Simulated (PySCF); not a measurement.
# C7H13B at 2 levels of theory: results, times and hardware

C7H13B (SMILES CB(C)C=C1CCC1) has 21 atoms, and is taken here as neutral and with spin multiplicity 1. An NMR calculation at the PBE0/pcSseg-1 level (201 basis functions) finished in 32 s in PySCF, on 1 thread of an Arm Neoverse V1.

Neighbour distances: C–C 1.35 to 1.55 Å, B–C 1.55 to 1.58 Å, C–H 1.10 to 1.11 Å. NMR calculations, run with PySCF 2.14.0 (with in-house routines). Settings: pcSseg-1 (201 functions); density fitting. Hardware for each run: 1 thread of an Arm Neoverse V1.

| Method | Mean C shielding (ppm) | Mean H shielding (ppm) | HOMO–LUMO gap (eV) | Wall time | Notes |
| --- | --- | --- | --- | --- | --- |
| B97-2 | 121.2 | 29.30 | 5.79 | 30 s |  |
| PBE0 | 120.7 | 29.17 | 6.05 | 32 s | also field gradients |

No cost ratio is given, since the runs differ in settings.

Times are wall-clock times, each measured once on a host shared with other jobs, which makes it rough. Results belong to these settings; their convergence is not shown here.
